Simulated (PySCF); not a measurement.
# C9H10: results and run times by method

C9H10 has 19 atoms, and is taken here with a charge of +1 and with spin multiplicity 2. A run at the ωB97X-D3(BJ)/ma-def2-SVP level (212 basis functions) needed 1.8 min in PySCF, on 1 thread of an Arm Neoverse V1. Every run below took under five minutes.

Neighbour distances: C–C 1.33 to 1.51 Å, C–H 1.09 to 1.10 Å. Single points, computed with PySCF 2.14.0 (with in-house routines). Settings: unrestricted; density fitting. Hardware for each run: 1 thread of an Arm Neoverse V1.

| Method | Basis | Energy (hartree) | Wall time |
| --- | --- | --- | --- |
| B97-2 | pcseg-1 (176 functions) | −348.44143 | 2.3 min |
| ωB97X-D3(BJ) | ma-def2-SVP (212 functions) | −348.56511 | 1.8 min |

No cost ratio is given, since the runs differ in settings.

Each time is the wall time of a single run on a shared host, where other jobs can slow it. Results belong to these settings; their convergence is not shown here.
